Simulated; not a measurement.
# C6H10BF at 3 levels of theory: results, times and hardware

C6H10BF (SMILES C=CC1CCC1BF) has 18 atoms, and is taken here as neutral and with spin multiplicity 1. A run at the CCSD(T)/def2-SVP level (162 basis functions) needed 52 s, on 4 threads of an Arm Neoverse V2. Every run below took under a minute.

Neighbour distances include: B–F 1.33 Å, C–C 1.33 to 1.58 Å, B–C 1.56 Å, C–H 1.09 to 1.10 Å. Single points, computed with an electronic-structure code. Each one ran with 4 threads of an Arm Neoverse V2.
- MP2 (def2-TZVPP, 388 functions; 8 frozen orbitals): 11 s; energy −358.63511 hartree, correlation energy −1.34294 hartree
- CCSD(T) (def2-SVP, 162 functions; 8 frozen orbitals): 52 s; energy −358.08758 hartree, correlation energy −1.19892 hartree

No cost ratio is given, since the runs differ in settings.

Another geometry was used too. Neighbour distances include: B–F 1.32 Å, C–C 1.32 to 1.56 Å, B–C 1.58 Å, C–H 1.08 to 1.09 Å. Single point, computed with an electronic-structure code. Settings: def2-SVP (162 functions); no search from other starts. r²SCAN-D4 took 1.8 s on 4 threads of an Arm Neoverse V2. Result: energy −358.87243 hartree.

The CCSD(T)/def2-SVP run was launched with `dft run input.yaml --threads 4 --pin off --max-ram 7830MiB --events-out events.jsonl --progress --plain --runs-dir runs`.

Each time is the wall time of a single run on a host shared with other jobs, which makes it rough. The program was a development build of December 2026, and later builds may differ in speed. Unless noted, its times include a search for a lower state from other starts. Results belong to these settings; their convergence is not shown here.
